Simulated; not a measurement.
# CH10N2Si2: results and run times by method

CH10N2Si2 (SMILES C[Si](N)(N)[SiH3]) has 15 atoms, and is taken here as neutral and with spin multiplicity 1. A run at the CCSD(T)/def2-TZVPP level (317 basis functions) took 6.5 s, on one NVIDIA H100 GPU and 2 threads of an AMD EPYC 7R13 (Zen 3).

Neighbour distances include: Si–Si 2.36 Å, Si–N 1.72 Å, Si–C 1.87 Å, Si–H 1.49 Å. Single points, run with an electronic-structure code. Each run used one NVIDIA H100 GPU and 2 threads of an AMD EPYC 7R13 (Zen 3).

| Method | Basis | Energy (hartree) | Correlation energy (hartree) | HOMO–LUMO gap (eV) | Dipole (D) | Wall time | Notes |
| --- | --- | --- | --- | --- | --- | --- | --- |
| LDA | def2-TZVPP (317 functions) | −729.12224 | – | 5.16 | – | 5.5 s |  |
| BLYP-D4 | def2-TZVPP (317 functions) | −732.71516 | – | 5.24 | – | 7.0 s |  |
| B97M-V | def2-TZVPP (317 functions) | −732.60788 | – | 5.71 | – | 8.5 s |  |
| r²SCAN-D4 | def2-TZVPP (317 functions) | −732.63316 | – | 5.81 | 1.43 | 2.6 s | also forces |
| HSE06-D4 | def2-TZVPP (317 functions) | −732.33337 | – | 6.52 | – | 8.0 s |  |
| LC-ωPBE | def2-TZVPP (317 functions) | −732.50422 | – | 12.04 | – | 3.3 s |  |
| PBE0-D4 | def2-TZVPP (317 functions) | −732.35617 | – | 7.29 | – | 1.8 s |  |
| PBE-QIDH | def2-TZVPP (317 functions) | −732.15802 | – | – | – | 4.7 s | 13 frozen orbitals |
| MP2 | def2-QZVPP (611 functions) | −731.56561 | −0.92383 | – | – | 5.5 s | 13 frozen orbitals |
| RPA@PBE | def2-TZVPP (317 functions) | −732.03374 | −1.48008 | – | – | 4.6 s | 13 frozen orbitals |
| CCSD(T) | def2-TZVPP (317 functions) | −731.57414 | −0.95840 | – | – | 6.5 s | 13 frozen orbitals |

No ratio to LDA/def2-TZVPP is drawn for the higher levels, because of different settings or a GPU on a shared host. A busy host probably lengthened the runs of LDA/def2-TZVPP and BLYP-D4/def2-TZVPP.

The CCSD(T)/def2-TZVPP run was launched with `dft run in.yaml --threads 2 --pin off --events-out ev --progress --plain --max-ram 22528MiB --backend cuda --devices 0, --max-vram 18GiB`.

Times are wall-clock times, each measured once on a shared host, where other jobs can slow it. Other jobs may have used the GPU too. The times of the program are those of a development build of December 2026. Unless noted, its times include a search for a lower state from other starts. Results belong to these settings; their convergence is not shown here.
